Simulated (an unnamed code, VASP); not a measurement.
# What r²SCAN cost for SrTeS4

The system is a crystal of composition SrTeS4. A relaxation of cell and atoms at the r²SCAN+rVV10 level (6 atoms, 4×4×6 k mesh) finished in 51 min in VASP, with 1 MPI rank on an Intel Xeon.

Starting cell: 6 atoms, space group Cmmm, edges of 6.370, 6.370 and 4.074 Å, angles of 90°, 90° and 92.4°, 27.53 Å³ per atom. Relaxation of cell and atoms, run with VASP 6.6.1. Settings: plane waves to 550 eV with PAW (S, Sr_sv, Te); a 4×4×6 k mesh; no spin polarisation. r²SCAN+rVV10 took 51 min with 1 MPI rank on an Intel Xeon. Result: relaxed volume 27.56 Å³/atom, no gap.

The time of r²SCAN+rVV10 includes a first relaxation with PBE, which took 6.2 min.

Starting cell: 6 atoms, space group Cmmm, edges of 6.639, 6.639 and 4.448 Å, angles of 90°, 90° and 91.4°, 32.66 Å³ per atom. Relaxation of cell and atoms, computed with the unnamed code. Settings: plane waves to 420 eV with PAW; a 4×4×6 k mesh; no spin polarisation. PBEsol result: relaxed volume 27.53 Å³/atom, no gap.

Each step of the r²SCAN+rVV10 run was launched with `mpirun -np 1 vasp_std > vasp.out`.

Each time is the wall time of a single run on a shared host, where other jobs can slow it. The unnamed code was a development build of December 2026. Results belong to these settings; their convergence is not shown here.
